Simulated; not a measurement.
The cost of calculations on MgScAg2

The system is a crystal of composition MgScAg2. A relaxation of cell and atoms at the r²SCAN level (4 atoms, 12×12×12 k mesh) needed 55 s, on 1 thread of an Arm Neoverse V2. Every run below took under five minutes.

Starting cell: 4 atoms, space group Fm-3m, edges of 4.747 Å, angles of 60°, 18.91 Å³ per atom. Relaxations of cell and atoms, computed with an electronic-structure code. Settings: a 12×12×12 k mesh; no spin polarisation.

Method  Basis        Relaxed volume (Å³/atom)  Gap (eV)  Wall time  Hardware
PBE     PAW, 420 eV  19.35                     none      83 s       1 thread, Arm Neoverse N1
r²SCAN  PAW, 500 eV  18.87                     none      55 s       1 thread, Arm Neoverse V2

No cost ratio is given, since the runs differ in hardware and settings.

The r²SCAN run was launched with:
    dft run input.yaml --threads 1 --pin off --max-ram 2560MiB --backend cpu --events-out ev --progress --plain --runs-dir out

Each time is the wall time of a single run on a host shared with other jobs, which makes it rough. The program was a development build of December 2026, and later builds may differ in speed. The results hold for the settings shown, and need not be converged.
